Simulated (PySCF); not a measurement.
# C2H9BNSi at 6 levels of theory: results, times and hardware

C2H9BNSi (SMILES [BH3-]N1CC[SiH2]1) has 14 atoms, and is taken here with a charge of −1 and with spin multiplicity 1. A run at the MP2/6-31G** level (119 basis functions) finished in 1.7 min in PySCF, on 1 thread of an Intel Xeon at 2.5 GHz (Skylake/Cascade Lake).

Neighbour distances include: Si–N 1.68 Å, Si–C 1.91 Å, C–N 1.46 Å, B–N 1.55 Å. Single points with forces, run with PySCF 2.14.0. Each run used 1 thread of an Intel Xeon at 2.5 GHz (Skylake/Cascade Lake).
- SVWN5 (pcseg-1, 119 functions): 1.7 min; energy −448.04348 hartree, HOMO–LUMO gap 2.88 eV
- HF (def2-SVP, 119 functions): 40 s; energy −448.82068 hartree, HOMO–LUMO gap 11.72 eV
- B3LYP (6-31G*, 97 functions; Cartesian functions): 1.8 min; energy −450.74417 hartree, HOMO–LUMO gap 4.76 eV
- PBE0 (def2-SVP, 119 functions): 2.1 min; energy −450.21082 hartree, HOMO–LUMO gap 5.45 eV
- TPSSh (def2-SVP, 119 functions): 3.0 min; energy −450.58171 hartree, HOMO–LUMO gap 4.54 eV
- MP2 (6-31G**, 119 functions; 9 frozen orbitals): 1.7 min; energy −449.67371 hartree, correlation energy −0.65862 hartree

On like hardware and at like settings, PBE0/def2-SVP took about 3.1 times as long as HF/def2-SVP. No ratio to HF/def2-SVP is drawn for B3LYP/6-31G* or MP2/6-31G**, since the runs differ in settings. The highest filled level lies above zero in at least one run, where the extra charge is then held only by the finite basis.

The MP2/6-31G** run was launched with `OMP_NUM_THREADS=1 python job.py`.

Times are wall-clock times, each measured once on a shared host, where other jobs can slow it. The results hold for the settings shown, and need not be converged.
